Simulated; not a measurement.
# The cost of calculations on Si2H2Cl2F2

Si2H2Cl2F2 (SMILES F[SiH](Cl)[SiH](F)Cl) has 8 atoms, and is taken here as neutral and with spin multiplicity 1. A run at the CCSD(T)/def2-TZVPP level (258 basis functions) took 4.5 min, on 4 threads of an Arm Neoverse V1. Every run below took under five minutes.

Neighbour distances: Si–Cl 2.04 Å, Si–Si 2.35 Å, Si–F 1.59 Å, Si–H 1.48 Å. Single points, run with an electronic-structure code. Hardware for each run: 4 threads of an Arm Neoverse V1.

| Method | Basis | Energy (hartree) | Correlation energy (hartree) | HOMO–LUMO gap (eV) | Dipole (D) | Wall time | Notes |
| --- | --- | --- | --- | --- | --- | --- | --- |
| LDA | def2-TZVPP (258 functions) | −1694.08908 | – | 5.08 | – | 1.6 s |  |
| BLYP-D4 | def2-TZVPP (258 functions) | −1700.63977 | – | 5.36 | – | 2.8 s |  |
| B97M-V | def2-TZVPP (258 functions) | −1700.19176 | – | 5.83 | – | 14 s |  |
| r²SCAN-D4 | def2-TZVPP (258 functions) | −1700.46041 | – | 5.85 | 0.35 | 6.5 s | also forces |
| HSE06-D4 | def2-TZVPP (258 functions) | −1699.88406 | – | 6.62 | – | 6.0 s |  |
| PBE0-D4 | def2-TZVPP (258 functions) | −1699.92076 | – | 7.39 | – | 5.0 s |  |
| r²SCANh-D4 | def2-TZVPP (258 functions) | −1700.44384 | – | 6.62 | – | 8.5 s |  |
| PBE-QIDH | def2-TZVPP (258 functions) | −1699.55773 | – | – | – | 8.0 s | 22 frozen orbitals |
| MP2 | def2-QZVPP (454 functions) | −1698.55440 | −1.20977 | – | – | 30 s | 22 frozen orbitals |
| RPA@PBE | def2-TZVPP (258 functions) | −1698.97077 | −1.76460 | – | – | 6.5 s | 22 frozen orbitals |
| CCSD(T) | def2-TZVPP (258 functions) | −1698.48423 | −1.19322 | – | – | 4.5 min | 22 frozen orbitals |

At the same numerical settings on the same kind of machine, PBE-QIDH/def2-TZVPP took about 5.0 times as long as LDA/def2-TZVPP, RPA@PBE/def2-TZVPP about 4.1 times and CCSD(T)/def2-TZVPP about 170 times. No ratio to LDA/def2-TZVPP is drawn for r²SCAN-D4/def2-TZVPP or MP2/def2-QZVPP, since the runs differ in settings.

The CCSD(T)/def2-TZVPP run was launched with `dft run in.yaml --threads 4 --pin off --events-out ev --progress --plain --max-ram 10444MiB`.

Times are wall-clock times, each measured once on a shared host, where other jobs can slow it. The program was a development build of December 2026, and later builds may differ in speed. Unless noted, its times include a search for a lower state from other starts. The results hold for the settings shown, and need not be converged.
